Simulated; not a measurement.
# C3H5AlO4 at 11 levels of theory: results, times and hardware

C3H5AlO4 (SMILES [OH][Al-]1([OH])[O]C=CC=[O+]1) has 13 atoms, and is taken here as neutral and with spin multiplicity 1. A run at the CCSD(T)/def2-SVP level (141 basis functions) took 37 s, on 4 threads of an Arm Neoverse V2. Every run below took under a minute.

Neighbour distances include: Al–O 1.70 to 1.83 Å, C–O 1.27 Å, C–C 1.39 Å, O–H 0.95 Å. Single points, computed with an electronic-structure code. Each one ran with 4 threads of an Arm Neoverse V2.

| Method | Basis | Energy (hartree) | Correlation energy (hartree) | HOMO–LUMO gap (eV) | Dipole (D) | Wall time | Notes |
| --- | --- | --- | --- | --- | --- | --- | --- |
| BLYP-D4 | def2-TZVPP (329 functions) | −660.99131 | – | 3.24 | – | 4.5 s |  |
| revPBE-D4 | def2-TZVPP (329 functions) | −660.88997 | – | 3.24 | – | 4.2 s |  |
| B97M-V | def2-TZVPP (329 functions) | −660.90433 | – | 3.83 | – | 20 s |  |
| r²SCAN-D4 | def2-TZVPP (329 functions) | −660.81788 | – | 3.68 | 4.24 | 10 s | also forces |
| HSE06-D4 | def2-TZVPP (329 functions) | −660.45455 | – | 4.67 | – | 8.0 s |  |
| PBE0-D4 | def2-TZVPP (329 functions) | −660.48079 | – | 5.45 | – | 7.0 s |  |
| ωB97X-V | def2-TZVPP (329 functions) | −660.86848 | – | 9.85 | – | 16 s |  |
| PBE-QIDH | def2-TZVPP (329 functions) | −660.32524 | – | – | – | 15 s | 12 frozen orbitals |
| MP2 | def2-TZVPP (329 functions) | −659.76680 | −1.47821 | – | – | 9.5 s | 12 frozen orbitals |
| RPA@PBE | def2-TZVPP (329 functions) | −660.47791 | −2.28658 | – | – | 22 s | 12 frozen orbitals |
| CCSD(T) | def2-SVP (141 functions) | −658.93700 | −1.24382 | – | – | 37 s | 12 frozen orbitals |

On like hardware and at like settings, PBE-QIDH/def2-TZVPP took about 3.2 times as long as BLYP-D4/def2-TZVPP, MP2/def2-TZVPP about 2.1 times and RPA@PBE/def2-TZVPP about 4.8 times. No ratio to BLYP-D4/def2-TZVPP is drawn for r²SCAN-D4/def2-TZVPP or CCSD(T)/def2-SVP, since the runs differ in settings.

The CCSD(T)/def2-SVP run was launched with `dft run in.yaml --threads 4 --pin off --events-out ev --progress --plain --max-ram 11315MiB`.

Each time is the wall time of a single run on a shared host, where other jobs can slow it. The program was a development build of December 2026, and later builds may differ in speed. Unless noted, its times include a search for a lower state from other starts. The results hold for the settings shown, and need not be converged.
